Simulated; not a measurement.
# How long does r²SCAN take for GaSi2H2ClF2?

GaSi2H2ClF2 has 8 atoms, and is taken here as neutral and with spin multiplicity 1. A run at the r²SCAN-D4/def2-SVP level (124 basis functions) needed 1.6 s, on 2 threads of an Intel Xeon 6975P-C (Granite Rapids). Every run below took under ten seconds.

Neighbour distances include: Ga–F 1.92 Å, Si–Cl 2.02 Å, Si–Si 2.34 Å, Si–F 1.69 Å. No bond of normal length joins Si2H2ClF and GaF, which come within 2.46 Å. Single points, run with an electronic-structure code. Each one ran with 2 threads of an Intel Xeon 6975P-C (Granite Rapids).

| Method | Basis | Energy (hartree) | HOMO–LUMO gap (eV) | Wall time | Notes |
| --- | --- | --- | --- | --- | --- |
| r²SCAN-D4 | def2-SVP (124 functions) | −3164.13312 | 2.34 | 1.6 s | no search from other starts |
| HF | STO-3G (57 functions) | −3123.86756 | – | 1.5 s |  |

No cost ratio is given, since the runs differ in settings.

The r²SCAN-D4/def2-SVP run was launched with `dft run input.yaml --threads 2 --pin off --max-ram 4350MiB --events-out events.jsonl --progress --plain --runs-dir runs`.

Each time is the wall time of a single run on a shared host, where other jobs can slow it. The times of the program are those of a development build of December 2026. Unless noted, its times include a search for a lower state from other starts. The results hold for the settings shown, and need not be converged.
